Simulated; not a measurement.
# Timings for C3H12AsIn: PBE, PBE0 and more

C3H12AsIn has 17 atoms, and is taken here with a charge of −1 and with spin multiplicity 2. A run at the PBE0-D4/def2-TZVPD level (329 basis functions) took 77 s, on 4 threads of an Arm Neoverse V1.

Neighbour distances: In–As 2.81 Å, C–As 1.96 Å, In–H 1.75 Å, C–H 1.11 Å. Single points, run with an electronic-structure code. Settings: def2-TZVPD (329 functions); unrestricted; no search from other starts; core potential. Hardware for each run: 4 threads of an Arm Neoverse V1.
- BLYP-D4 (started from an earlier run): 20 s; energy −2547.49731 hartree
- PBE-D4 (started from an earlier run): 34 s; energy −2547.05051 hartree
- PBE0-D4: 77 s; energy −2547.13689 hartree

No ratio to PBE-D4 is drawn for PBE0-D4, since the runs differ in settings. The highest filled level lies above zero in at least one run, where the extra charge is then held only by the finite basis.

The PBE0-D4 run was launched with `dft run in.yaml --threads 4 --pin off --events-out ev --progress --plain --max-ram 4787MiB`.

Each time is the wall time of a single run on a shared host, where other jobs can slow it. The times of the program are those of a development build of December 2026. The results hold for the settings shown, and need not be converged.
